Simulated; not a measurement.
C4H6F3NSi: results and run times by method

C4H6F3NSi (SMILES C=C(C=N[SiH3])C(F)(F)F) has 15 atoms, and is taken here as neutral and with spin multiplicity 1. A run at the CCSD(T)/def2-SVP level (160 basis functions) finished in 72 s, on 4 threads of an Arm Neoverse V1.

Neighbour distances include: Si–N 1.76 Å, C–F 1.35 to 1.36 Å, C–N 1.28 Å, C–C 1.35 to 1.51 Å. Single points, run with an electronic-structure code. Each one ran with 4 threads of an Arm Neoverse V1.

Method   Basis                       Energy (hartree)  Correlation energy (hartree)  Wall time  Notes
MP2      def2-TZVPP (374 functions)  −798.56038        −1.69762                      16 s       13 frozen orbitals
CCSD(T)  def2-SVP (160 functions)    −797.58131        −1.43228                      72 s       13 frozen orbitals

No ratio is drawn from the two times, since the runs differ in settings.

Another geometry was used too. Neighbour distances include: Si–N 1.72 Å, C–F 1.34 Å, C–N 1.25 Å, C–C 1.33 to 1.51 Å. Single point, run with an electronic-structure code. Settings: def2-SVP (160 functions); no search from other starts. r²SCAN-D4 took 2.1 s on 4 threads of an Arm Neoverse V1. Result: energy −799.03037 hartree.

The CCSD(T)/def2-SVP run was launched with:
    dft run input.yaml --threads 4 --pin off --max-ram 7830MiB --events-out events.jsonl --progress --plain --runs-dir runs

Times are wall-clock times, each measured once on a host shared with other jobs, which makes it rough. The program was a development build of December 2026, and later builds may differ in speed. Unless noted, its times include a search for a lower state from other starts. Results belong to these settings; their convergence is not shown here.
